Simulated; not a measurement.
# How long does CCSD(T) take for C3H3F3?

C3H3F3 (SMILES CC(F)=C(F)F) has 9 atoms, and is taken here as neutral and with spin multiplicity 1. A run at the CCSD(T)/def2-TZVPP level (228 basis functions) took 3.1 min, on 4 threads of an Arm Neoverse V1.

Neighbour distances: C–F 1.31 to 1.34 Å, C–C 1.32 to 1.48 Å, C–H 1.09 Å. Single points, run with an electronic-structure code. Each run used 4 threads of an Arm Neoverse V1.

| Method | Basis | Energy (hartree) | Correlation energy (hartree) | HOMO–LUMO gap (eV) | Dipole (D) | Wall time | Notes |
| --- | --- | --- | --- | --- | --- | --- | --- |
| BLYP-D4 | def2-TZVPP (228 functions) | −415.73655 | – | 5.58 | – | 1.7 s |  |
| revPBE-D4 | def2-TZVPP (228 functions) | −415.67782 | – | 5.63 | – | 1.7 s |  |
| B97M-V | def2-TZVPP (228 functions) | −415.68769 | – | 6.28 | – | 8.0 s |  |
| r²SCAN-D4 | def2-TZVPP (228 functions) | −415.60364 | – | 6.10 | 1.82 | 4.2 s | also forces |
| HSE06-D4 | def2-TZVPP (228 functions) | −415.35564 | – | 7.22 | – | 2.5 s |  |
| PBE0-D4 | def2-TZVPP (228 functions) | −415.37419 | – | 8.01 | – | 2.9 s |  |
| r²SCAN0-D4 | def2-TZVPP (228 functions) | −415.54829 | – | 8.33 | – | 4.3 s |  |
| PBE-QIDH | def2-TZVPP (228 functions) | −415.31060 | – | – | – | 4.8 s | 6 frozen orbitals |
| MP2 | def2-QZVPP (432 functions) | −415.14406 | −1.32531 | – | – | 21 s | 6 frozen orbitals |
| RPA@PBE | def2-TZVPP (228 functions) | −415.60451 | −1.87604 | – | – | 4.9 s | 6 frozen orbitals |
| CCSD(T) | def2-TZVPP (228 functions) | −415.08751 | −1.28697 | – | – | 3.1 min | 6 frozen orbitals |

At the same numerical settings on the same kind of machine, PBE-QIDH/def2-TZVPP took about 2.8 times as long as BLYP-D4/def2-TZVPP, RPA@PBE/def2-TZVPP about 2.9 times and CCSD(T)/def2-TZVPP about 110 times. No ratio to BLYP-D4/def2-TZVPP is drawn for r²SCAN-D4/def2-TZVPP or MP2/def2-QZVPP, since the runs differ in settings.

The CCSD(T)/def2-TZVPP run was launched with `dft run in.yaml --threads 4 --pin off --events-out ev --progress --plain --max-ram 10444MiB`.

Times are wall-clock times, each measured once on a host shared with other jobs, which makes it rough. The program was a development build of December 2026, and later builds may differ in speed. Unless noted, its times include a search for a lower state from other starts. The results hold for the settings shown, and need not be converged.
